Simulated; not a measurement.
# Timings for Si2HF2: HF and r²SCAN

Si2HF2 (SMILES F[SiH-](F)=[Si]) has 5 atoms, and is taken here with a charge of −1 and with spin multiplicity 1. A run at the r²SCAN-D4/def2-SVPD level (102 basis functions) took 7.2 s, on 1 thread of an AMD EPYC (Zen 3).

Neighbour distances: Si–Si 2.18 Å, Si–F 1.66 to 1.70 Å, Si–H 1.51 Å. Single points, computed with an electronic-structure code. Hardware for each run: 1 thread of an AMD EPYC (Zen 3).

| Method | Basis | Energy (hartree) | Wall time | Notes |
| --- | --- | --- | --- | --- |
| r²SCAN-D4 | def2-SVPD (102 functions) | −778.87672 | 7.2 s | no search from other starts |
| HF | STO-3G (29 functions) | −767.56371 | 0.94 s |  |

No cost ratio is given, since the runs differ in settings.

The r²SCAN-D4/def2-SVPD run was launched with `dft run input.yaml --threads 1 --pin off --max-ram 2610MiB --events-out events.jsonl --progress --plain --runs-dir runs`.

Each time is the wall time of a single run on a host shared with other jobs, which makes it rough. The times of the program are those of a development build of December 2026. Unless noted, its times include a search for a lower state from other starts. The results hold for the settings shown, and need not be converged.
